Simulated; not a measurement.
# What PBE0 and CCSD(T) cost for C2H5FMg

C2H5FMg has 9 atoms, and is taken here as neutral and with spin multiplicity 1. A run at the CCSD(T)/def2-TZVP level (155 basis functions) took 39 s, on 2 threads of an Arm Neoverse V2. Every run below took under a minute.

Neighbour distances: Mg–F 1.79 Å, C–C 1.35 Å, Mg–H 1.70 Å, C–H 1.10 Å. No bond of normal length joins C2H4 and MgHF, which come within 2.75 Å. Single points, computed with an electronic-structure code. Each run used 2 threads of an Arm Neoverse V2.

| Method | Basis | Energy (hartree) | Correlation energy (hartree) | HOMO–LUMO gap (eV) | Dipole (D) | Wall time | Notes |
| --- | --- | --- | --- | --- | --- | --- | --- |
| PBE0 | def2-TZVPD (194 functions) | −378.93382 | – | 5.90 | 3.49 | 4.2 s | also forces |
| CCSD(T) | def2-TZVP (155 functions) | −378.64197 | −0.84880 | – | – | 39 s | 4 frozen orbitals |

No cost ratio is given, since the runs differ in settings.

The CCSD(T)/def2-TZVP run was launched with `dft run input.yaml --threads 2 --pin off --max-ram 4350MiB --events-out events.jsonl --progress --plain --runs-dir runs`.

Times are wall-clock times, each measured once on a shared host, where other jobs can slow it. The program was a development build of December 2026, and later builds may differ in speed. Unless noted, its times include a search for a lower state from other starts. Results belong to these settings; their convergence is not shown here.
